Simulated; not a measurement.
# The cost of calculations on CH5BO2Te

CH5BO2Te (SMILES C[Te]B(O)O) has 10 atoms, and is taken here as neutral and with spin multiplicity 3, which need not be its ground state. A run at the CCSD(T)/def2-SVP level (107 basis functions) finished in 9.4 min, on 1 thread of an Arm Neoverse V1. Every run below took under ten minutes.

Neighbour distances include: C–Te 2.14 Å, B–Te 2.18 Å, B–O 1.36 Å, O–H 0.96 Å. Single points, run with an electronic-structure code. Settings: def2-SVP (107 functions); unrestricted; core potential. Hardware for each run: 1 thread of an Arm Neoverse V1.

| Method | Energy (hartree) | Correlation energy (hartree) | Wall time | Notes |
| --- | --- | --- | --- | --- |
| PBE | −483.97923 | – | 23 s |  |
| SVWN5 | −482.12888 | – | 13 s |  |
| r²SCAN | −484.22963 | – | 50 s |  |
| HF | −481.99776 | – | 11 s |  |
| B3LYP | −484.33062 | – | 32 s |  |
| BHLYP | −484.06416 | – | 30 s |  |
| PBE0 | −484.00989 | – | 33 s |  |
| MP2 | −482.70276 | −0.70500 | 11 s | 8 frozen orbitals |
| CCSD(T) | −482.76412 | −0.76635 | 9.4 min | 8 frozen orbitals |

No ratio to PBE is drawn for the higher levels, because of different settings or searches for a lower state. MP2 gives 92 % of the correlation energy of CCSD(T).

The CCSD(T) run was launched with `dft run run.yaml --threads 1 --pin off --max-ram 2610MiB --events-out events.jsonl --progress --plain --runs-dir runs`.

Each time is the wall time of a single run on a host shared with other jobs, which makes it rough. The times of the program are those of a development build of December 2026. Unless noted, its times include a search for a lower state from other starts. The results hold for the settings shown, and need not be converged.
